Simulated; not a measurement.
# ZrMo3C: results and run times by method

The system is a periodic cell of composition ZrMo3C. A run at the r²SCAN level (5 atoms, 10×10×10 k mesh) finished in 90 s, on 1 thread of an Intel Xeon at 2.5 GHz (Skylake/Cascade Lake). Every run below took under five minutes.

Starting cell: 5 atoms, edges of 6.317, 6.314 and 4.051 Å, angles of 71.3°, 71.3° and 37.4°, 18.47 Å³ per atom. Relaxation of cell and atoms, computed with an electronic-structure code. Settings: plane waves to 420 eV with PAW; a 4×4×4 k mesh; no spin polarisation. PBE took 66 s on 1 thread of an Intel Xeon at 2.5 GHz (Skylake/Cascade Lake). Result: relaxed volume 15.36 Å³/atom, no gap.

Another cell: 5 atoms, space group I4mm, edges of 4.960 Å, angles of 127.2°, 127.2° and 77.9°, 14.99 Å³ per atom. Single point with forces and stress, run with an electronic-structure code. Settings: plane waves to 500 eV with PAW; a 10×10×10 k mesh; no spin polarisation. r²SCAN took 90 s on 1 thread of an Intel Xeon at 2.5 GHz (Skylake/Cascade Lake). Result: no gap, pressure −1.5 GPa, largest force 0.140 eV/Å.

The r²SCAN run was launched with `dft run input.yaml --threads 1 --pin off --max-ram 2560MiB --backend cpu --events-out ev --progress --plain --runs-dir out`.

Each time is the wall time of a single run on a host shared with other jobs, which makes it rough. The program was a development build of December 2026, and later builds may differ in speed. The results hold for the settings shown, and need not be converged.
